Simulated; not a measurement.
# What PBEsol and HSE06 cost for Ga12Sb11As

The system is an interface cell of composition Ga12Sb11As. A run at the HSE06 level (24 atoms, 4×3×1 k mesh) finished in 39 s, on one NVIDIA GB300 GPU and 8 threads of an Arm Neoverse V2. Every run below took under a minute.

Cell: 24 atoms, edges of 4.002, 5.660 and 27.466 Å, angles of 90°. Single point with forces, populations and analysis of states, run with an electronic-structure code. Settings: plane waves to 420 eV with PAW; a 4×3×1 k mesh; no spin polarisation. HSE06 took 39 s on one NVIDIA GB300 GPU and 8 threads of an Arm Neoverse V2. Result: no gap, largest force 0.163 eV/Å.

Another structure of this composition, at the start: 24 atoms, edges of 4.002, 5.660 and 27.099 Å, angles of 90°. Relaxation of the atoms and part of the cell, computed with an electronic-structure code. Further output: populations. Settings: plane waves to 420 eV with PAW; a 6×4×1 k mesh; no spin polarisation. PBEsol took 14 s on one NVIDIA GB300 GPU and 8 threads of an Arm Neoverse V2. Result: no gap.

The HSE06 run was launched with `dft run in.yaml --threads 8 --pin off --max-ram 118750MiB --runs-dir r --events-out ev --progress --plain --backend cuda --devices 0,`.

Times are wall-clock times, each measured once on a host shared with other jobs, which makes it rough. Other jobs may have used the GPU too. The times of the program are those of a development build of December 2026. The results hold for the settings shown, and need not be converged.
